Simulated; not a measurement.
What PBE and r²SCAN cost for MoCl

The system is a crystal of composition MoCl. A run at the r²SCAN level (4 atoms, 12×12×12 k mesh) needed 47 s, on 1 thread of an Arm Neoverse V2.

Cell: 4 atoms, space group R-3m, edges of 10.278 Å, angles of 16.8°, 19.71 Å³ per atom. Single points with forces and stress, run with an electronic-structure code. Settings: a 12×12×12 k mesh; no spin polarisation. Each run used 1 thread of an Arm Neoverse V2.

Method  Basis        Gap (eV)  Pressure (GPa)  Largest force (eV/Å)  Wall time  Notes
PBE     PAW, 420 eV  none      0.0             0.000                 94 s       also bands on a path, DOS, Bader charges, populations and fields on a grid
r²SCAN  PAW, 500 eV  none      −0.9            0.245                 47 s

No cost ratio is given, since the runs differ in settings.

The r²SCAN run was launched with:
    dft run input.yaml --threads 1 --pin off --max-ram 2560MiB --backend cpu --events-out ev --progress --plain --runs-dir out

Each time is the wall time of a single run on a shared host, where other jobs can slow it. The program was a development build of December 2026, and later builds may differ in speed. Results belong to these settings; their convergence is not shown here.
